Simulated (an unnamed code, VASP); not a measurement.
# Ga30GeP32: results and run times by method

The system is a supercell of composition Ga30GeP32. A run at the HSE06 level (63 atoms, 1×1×1 shifted k mesh) took 30 s in the unnamed code, on one NVIDIA GB200 GPU and 8 threads of an Arm Neoverse V2.

Cell: 63 atoms, edges of 10.877 Å, angles of 90°, 20.43 Å³ per atom. Single points with forces, populations and analysis of states, run with the unnamed code. Settings: a 1×1×1 shifted k mesh; no spin polarisation; symmetry off. Hardware for each run: one NVIDIA GB200 GPU and 8 threads of an Arm Neoverse V2.
- r²SCAN (plane waves to 500 eV with PAW): 3.9 s; no gap, largest force 0.326 eV/Å
- HSE06 (plane waves to 420 eV with PAW): 30 s; largest force 0.260 eV/Å

No ratio is drawn from the two times, since the runs differ in settings. At one k point in this cell, the results of HSE06 may be off.

Cell: 63 atoms, edges of 10.877 Å, angles of 90°, 20.43 Å³ per atom. Its atoms' positions may differ from those above. Single point with forces and stress, run with VASP 6.6.1. Settings: plane waves to 410 eV with PAW (Ga_d, Ge_d, P); a 1×1×1 shifted k mesh; no spin polarisation; symmetry off. PBEsol result: no gap, pressure −1.3 GPa, largest force 0.267 eV/Å.

The HSE06 run was launched with `dft run in.yaml --threads 8 --pin off --max-ram 118750MiB --runs-dir r --events-out ev --progress --plain --backend cuda --devices 0, --max-vram 170GiB`.

Times are wall-clock times, each measured once on a shared host, where other jobs can slow it. Other jobs may have used the GPU too. The times of the unnamed code are those of a development build of December 2026. The 1×1×1 mesh is coarse, and a denser one would cost more. The results hold for the settings shown, and need not be converged.
